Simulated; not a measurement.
# The cost of calculations on Si2H5O7

Si2H5O7 has 14 atoms, and is taken here as neutral and with spin multiplicity 2. A run at the CCSD(T)/def2-SVP level (159 basis functions) took 62 s, on 8 threads of an AMD EPYC 9R45 (Zen 5). Every run below took under five minutes.

Neighbour distances: Si–O 1.63 to 1.67 Å, O–H 0.96 to 0.97 Å. Single points, computed with an electronic-structure code. Settings: def2-SVP (159 functions); unrestricted. Hardware for each run: 8 threads of an AMD EPYC 9R45 (Zen 5).

| Method | Energy (hartree) | Correlation energy (hartree) | Wall time | Notes |
| --- | --- | --- | --- | --- |
| PBE | −1107.42489 | – | 1.7 s |  |
| SVWN5 | −1102.24794 | – | 0.94 s |  |
| r²SCAN | −1107.98287 | – | 3.0 s |  |
| HF | −1104.57333 | – | 2.2 s |  |
| B3LYP | −1108.30529 | – | 2.2 s |  |
| PBE0-D4 | −1107.49428 | – | 2.4 s |  |
| ωB97M-V | −1108.10854 | – | 7.5 s |  |
| B2PLYP | −1107.58434 | – | 2.9 s | 17 frozen orbitals |
| MP2 | −1105.99761 | −1.42428 | 2.2 s | 17 frozen orbitals |
| RPA@PBE | −1106.61833 | −2.16511 | 3.9 s | 17 frozen orbitals |
| CCSD(T) | −1106.07001 | −1.49669 | 62 s | 17 frozen orbitals |

No ratio to PBE is drawn for the higher levels, because of different settings or searches for a lower state. MP2 gives 95 % of the correlation energy of CCSD(T).

The CCSD(T) run was launched with `dft run input.yaml --threads 8 --pin off --max-ram 17400MiB --events-out events.jsonl --progress --plain --runs-dir runs`.

Times are wall-clock times, each measured once on a shared host, where other jobs can slow it. The times of the program are those of a development build of December 2026. Unless noted, its times include a search for a lower state from other starts. Results belong to these settings; their convergence is not shown here.
